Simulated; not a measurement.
# Timings for CH6ClGaSn: r²SCAN, CCSD(T) and more

CH6ClGaSn (SMILES [CH3][Ga]([Cl])[SnH3]) has 10 atoms, and is taken here as neutral and with spin multiplicity 1. A run at the CCSD(T)/def2-SVP level (120 basis functions) needed 13 s, on 2 threads of an Intel Xeon 6975P-C (Granite Rapids). Every run below took under a minute.

Neighbour distances include: Ga–Sn 2.62 Å, Ga–Cl 2.18 Å, Ga–C 1.96 Å, Sn–H 1.71 to 1.72 Å. Single points, run with an electronic-structure code. Settings: core potential. Each run used 2 threads of an Intel Xeon 6975P-C (Granite Rapids).
- PBE0 (def2-TZVPD, 247 functions; also forces): 8.4 s; energy −2640.70493 hartree, HOMO–LUMO gap 5.55 eV, dipole 2.44 D
- MP2 (def2-TZVPP, 255 functions; 19 frozen orbitals): 7.2 s; energy −2638.47776 hartree, correlation energy −0.92859 hartree
- CCSD(T) (def2-SVP, 120 functions; 19 frozen orbitals): 13 s; energy −2637.75712 hartree, correlation energy −0.66796 hartree

No ratio to PBE0/def2-TZVPD is drawn for MP2/def2-TZVPP or CCSD(T)/def2-SVP, since the runs differ in settings.

Another geometry was used too. Neighbour distances include: Ga–Sn 2.65 Å, Ga–Cl 2.09 Å, Ga–C 2.05 Å, Sn–H 1.68 to 1.69 Å. Single point, computed with an electronic-structure code. Settings: def2-SVP (120 functions); no search from other starts; core potential. r²SCAN-D4 took 1.4 s on 2 threads of an Intel Xeon 6975P-C (Granite Rapids). Result: energy −2640.70737 hartree, HOMO–LUMO gap 4.20 eV.

The CCSD(T)/def2-SVP run was launched with `dft run input.yaml --threads 2 --pin off --max-ram 4350MiB --events-out events.jsonl --progress --plain --runs-dir runs`.

Times are wall-clock times, each measured once on a shared host, where other jobs can slow it. The program was a development build of December 2026, and later builds may differ in speed. Unless noted, its times include a search for a lower state from other starts. Results belong to these settings; their convergence is not shown here.
